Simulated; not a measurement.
# BSiH4Se: results and run times by method

BSiH4Se has 7 atoms, and is taken here with a charge of +1 and with spin multiplicity 1. A run at the CCSD(T)/def2-TZVPP level (177 basis functions) needed 42 s, on 2 threads of an Arm Neoverse V1. Every run below took under a minute.

Neighbour distances include: Si–Se 2.24 Å, B–Se 1.89 Å, B–Si 2.27 Å, B–H 1.18 to 1.28 Å. No bond of normal length joins BSiH2Se and H2, which come within 2.68 Å. Single points, run with an electronic-structure code. Settings: def2-TZVPP (177 functions). Hardware for each run: 2 threads of an Arm Neoverse V1.

| Method | Energy (hartree) | Correlation energy (hartree) | HOMO–LUMO gap (eV) | Wall time | Notes |
| --- | --- | --- | --- | --- | --- |
| PBE-D4 | −2717.45011 | – | – | 2.1 s |  |
| r²SCAN-D4 | −2717.93966 | – | – | 4.3 s |  |
| B3LYP-D4 | −2718.07121 | – | – | 3.1 s |  |
| PBE0-D4 | −2717.55601 | – | 5.20 | 3.0 s |  |
| ωB97M-V | −2717.82264 | – | – | 10 s |  |
| CCSD(T) | −2716.04583 | −0.54509 | – | 42 s | 15 frozen orbitals |

On like hardware and at like settings, r²SCAN-D4 took about 2.1 times as long as PBE-D4, ωB97M-V about 4.8 times and CCSD(T) about 20 times.

The CCSD(T) run was launched with `dft run in.yaml --threads 2 --pin off --events-out ev --progress --plain --max-ram 4352MiB`.

Each time is the wall time of a single run on a shared host, where other jobs can slow it. The program was a development build of December 2026, and later builds may differ in speed. Unless noted, its times include a search for a lower state from other starts. Results belong to these settings; their convergence is not shown here.
